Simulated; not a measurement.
# The cost of calculations on NaSnNH4

NaSnNH4 has 7 atoms, and is taken here as neutral and with spin multiplicity 1. A run at the CCSD(T)/def2-TZVPP level (169 basis functions) took 51 s, on 2 threads of an Intel Xeon Platinum 8259CL (Cascade Lake).

Neighbour distances include: Na–Sn 3.20 Å, Sn–N 1.99 Å, Na–N 2.10 Å, Sn–H 1.73 to 1.76 Å. Single points, computed with an electronic-structure code. Settings: def2-TZVPP (169 functions); core potential. Each one ran with 2 threads of an Intel Xeon Platinum 8259CL (Cascade Lake).

| Method | Energy (hartree) | Correlation energy (hartree) | HOMO–LUMO gap (eV) | Wall time | Notes |
| --- | --- | --- | --- | --- | --- |
| PBE-D4 | −433.55675 | – | – | 2.2 s |  |
| r²SCAN-D4 | −433.76597 | – | – | 3.3 s |  |
| B3LYP-D4 | −433.84551 | – | – | 2.5 s |  |
| PBE0-D4 | −433.58356 | – | 3.53 | 2.8 s |  |
| ωB97M-V | −433.64972 | – | – | 9.0 s |  |
| CCSD(T) | −432.74714 | −0.77879 | – | 51 s | 6 frozen orbitals |

At the same numerical settings on the same kind of machine, r²SCAN-D4 took about 1.5 times as long as PBE-D4, ωB97M-V about 4.1 times and CCSD(T) about 23 times.

The CCSD(T) run was launched with `dft run in.yaml --threads 2 --pin off --events-out ev --progress --plain --max-ram 4352MiB`.

Each time is the wall time of a single run on a shared host, where other jobs can slow it. The times of the program are those of a development build of December 2026. Unless noted, its times include a search for a lower state from other starts. Results belong to these settings; their convergence is not shown here.
